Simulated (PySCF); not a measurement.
# C5H8N2Si: results and run times by method

C5H8N2Si (SMILES C=Cc1cncn1[SiH3]) has 16 atoms, and is taken here as neutral and with spin multiplicity 1. An NMR calculation at the PBE0/pcSseg-1 level (183 basis functions) needed 22 s in PySCF, on 1 thread of an Arm Neoverse V2. Every run below took under a minute.

Neighbour distances include: Si–N 1.78 Å, C–N 1.31 to 1.39 Å, C–C 1.34 to 1.45 Å, Si–H 1.49 Å. NMR calculations, computed with PySCF 2.14.0 (with in-house routines). Settings: pcSseg-1 (183 functions); density fitting. Each one ran with 1 thread of an Arm Neoverse V2.
- KT3: 31 s; mean C shielding 60.7 ppm, mean H shielding 25.56 ppm, HOMO–LUMO gap 3.49 eV
- PBE0 (also field gradients): 22 s; mean C shielding 51.0 ppm, mean H shielding 25.29 ppm, HOMO–LUMO gap 5.27 eV

No cost ratio is given, since the runs differ in settings.

Each time is the wall time of a single run on a host shared with other jobs, which makes it rough. The results hold for the settings shown, and need not be converged.
